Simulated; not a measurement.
# Timings for Ta35CN60: PBEsol and r²SCAN

The system is a supercell of composition Ta35CN60. A run at the r²SCAN level (96 atoms, 1×1×1 k mesh) took 55 s, on 8 threads of an Arm Neoverse V2. Every run below took under ten minutes.

Cell: 96 atoms, edges of 11.632, 10.924 and 10.235 Å, angles of 90°, 90° and 110.8°, 12.67 Å³ per atom. Single points with forces, computed with an electronic-structure code. Settings: spin-polarised; total moment held. Hardware for each run: 8 threads of an Arm Neoverse V2.
- PBEsol (plane waves to 420 eV with PAW (an earlier set); 2×2×2 shifted mesh; started from an earlier run; also populations, field gradients and analysis of states): 4.9 min; no gap, largest force 0.378 eV/Å, net moment 1.00 μB
- r²SCAN (plane waves to 500 eV with PAW (an earlier set); 1×1×1 mesh): 55 s; gap 0.12 eV, largest force 0.862 eV/Å, net moment 1.00 μB

No ratio is drawn from the two times, since the runs differ in settings.

The r²SCAN run was launched with `dft run input.yaml --threads 8 --pin off --max-ram 19783MiB --backend cpu --events-out ev --progress --plain --runs-dir out`.

Each time is the wall time of a single run on a host shared with other jobs, which makes it rough. The times of the program are those of a development build of December 2026. With spin, its times can include a search for a lower state. Gaps lie between the cell's highest filled and lowest empty level on the k mesh. Results belong to these settings; their convergence is not shown here.
